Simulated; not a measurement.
# AlPNH6: results and run times by method

AlPNH6 (SMILES [NH3+][AlH][PH2]) has 9 atoms, and is taken here with a charge of +1 and with spin multiplicity 1. A run at the CCSD(T)/def2-TZVP level (141 basis functions) finished in 10 s, on 2 threads of an Arm Neoverse V1. Every run below took under a minute.

Neighbour distances include: Al–P 2.30 Å, Al–N 2.03 Å, P–H 1.42 to 1.43 Å, Al–H 1.56 Å. Single points, computed with an electronic-structure code. Each run used 2 threads of an Arm Neoverse V1.
- PBE0 (def2-TZVPD, 177 functions; also forces): 4.2 s; energy −641.66208 hartree, HOMO–LUMO gap 5.73 eV
- CCSD(T) (def2-TZVP, 141 functions; 11 frozen orbitals): 10 s; energy −640.94981 hartree, correlation energy −0.49532 hartree

No cost ratio is given, since the runs differ in settings.

Another geometry was used too. Neighbour distances include: Al–P 2.27 Å, Al–N 2.06 Å, P–H 1.41 to 1.42 Å, Al–H 1.53 Å. Single point, computed with an electronic-structure code. Settings: def2-SVP (80 functions); no search from other starts. r²SCAN-D4 took 1.3 s on 2 threads of an Arm Neoverse V1. Result: energy −641.61017 hartree.

The CCSD(T)/def2-TZVP run was launched with `dft run input.yaml --threads 2 --pin off --max-ram 4350MiB --events-out events.jsonl --progress --plain --runs-dir runs`.

Each time is the wall time of a single run on a host shared with other jobs, which makes it rough. The program was a development build of December 2026, and later builds may differ in speed. Unless noted, its times include a search for a lower state from other starts. Results belong to these settings; their convergence is not shown here.
